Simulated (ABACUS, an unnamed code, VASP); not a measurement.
I: results and run times by method

The system is a crystal of composition I. A relaxation of cell and atoms at the B3LYP level (1 atom, 5×5×5 k mesh) took 15 min in the unnamed code, on 2 threads of an Intel Xeon at 2.7 GHz.

Starting cell: 1 atom, space group Fmmm, edges of 4.570, 4.482 and 3.225 Å, angles of 70.6°, 67.7° and 41.7°, 40.55 Å³ per atom. Relaxations of cell and atoms, computed with the unnamed code. Settings: no spin polarisation.

Method     Basis        k mesh  Relaxed volume (Å³/atom)  Gap (eV)  Wall time  Hardware                          Notes
PBE        PAW, 420 eV  9×9×9   48.04                     none      27 s       2 threads, Intel Xeon at 2.7 GHz
r²SCAN-D4  PAW, 500 eV  9×9×9   39.08                     none      31 s       2 threads, Arm Neoverse V1        also fields on a grid
HF         PAW, 420 eV  5×5×5   52.71                     none      11 min     2 threads, Intel Xeon at 2.7 GHz
B3LYP      PAW, 420 eV  5×5×5   62.86                     none      15 min     2 threads, Intel Xeon at 2.7 GHz
PBE0       PAW, 420 eV  5×5×5   42.54                     none      3.2 min    2 threads, Intel Xeon at 2.7 GHz
PBEsol0    PAW, 420 eV  5×5×5   37.40                     none      2.4 min    2 threads, Intel Xeon at 2.7 GHz

No ratio to PBE is drawn for the higher levels, since the runs differ in hardware or settings.

The cell is the same as at the start above. Single points, run with VASP 6.6.1. Settings: plane waves to 520 eV with PAW (I); a 5×5×5 k mesh; no spin polarisation. Hardware for each run: 1 MPI rank on an Intel Xeon Platinum 8259CL (Cascade Lake).

Method  Gap (eV)  Pressure (GPa)  Notes
LDA     none      −2.3
r²SCAN  none      −0.1            also fields on a grid
PBE0    none      −1.2

The cell is the same as above. Single points with stress, computed with ABACUS 3.10.1. Settings: no spin polarisation.

Method  Basis                       k mesh  Gap (eV)  Pressure (GPa)  Hardware
PBE     SG15 ONCV 1.2 PBE, 966 eV   7×7×7   none      0.6             4 MPI ranks, Intel Xeon Platinum 8375C (Ice Lake)
r²SCAN  SG15 ONCV 1.2 PBE, 1116 eV  6×6×6   none      −0.1            4 MPI ranks, Intel Xeon Platinum 8488C (Sapphire Rapids)

The B3LYP run was launched with:
    dft run input.yaml --threads 2 --pin off --max-ram 5632MiB --backend cpu --events-out ev --progress --plain --runs-dir out

Each time is the wall time of a single run on a host shared with other jobs, which makes it rough. The unnamed code was a development build of December 2026, and later builds may differ in speed. Results belong to these settings; their convergence is not shown here.
